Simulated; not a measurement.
# C2H4F3Si at 3 levels of theory: results, times and hardware

C2H4F3Si (SMILES C[C](F)[SiH](F)F) has 10 atoms, and is taken here as neutral and with spin multiplicity 2. A run at the CCSD(T)/def2-SVP level (108 basis functions) needed 74 s, on 2 threads of an Arm Neoverse V1. Every run below took under five minutes.

Neighbour distances include: Si–F 1.62 Å, Si–C 1.84 Å, C–F 1.34 Å, C–C 1.48 Å. Single points, computed with an electronic-structure code. Settings: unrestricted. Each run used 2 threads of an Arm Neoverse V1.

| Method | Basis | Energy (hartree) | Correlation energy (hartree) | Wall time | Notes |
| --- | --- | --- | --- | --- | --- |
| MP2 | def2-TZVPP (253 functions) | −666.76446 | −1.17081 | 13 s | 10 frozen orbitals |
| CCSD(T) | def2-SVP (108 functions) | −665.96420 | −0.95611 | 74 s | 10 frozen orbitals |

No ratio is drawn from the two times, since the runs differ in settings.

Another geometry was used too. Neighbour distances include: Si–F 1.60 Å, Si–C 1.85 Å, C–F 1.35 Å, C–C 1.48 Å. Single point, run with an electronic-structure code. Settings: def2-SVP (108 functions); unrestricted; no search from other starts. r²SCAN-D4 took 4.2 s on 2 threads of an Arm Neoverse V1. Result: energy −667.12644 hartree.

The CCSD(T)/def2-SVP run was launched with `dft run input.yaml --threads 2 --pin off --max-ram 4350MiB --events-out events.jsonl --progress --plain --runs-dir runs`.

Each time is the wall time of a single run on a shared host, where other jobs can slow it. The program was a development build of December 2026, and later builds may differ in speed. Unless noted, its times include a search for a lower state from other starts. Results belong to these settings; their convergence is not shown here.
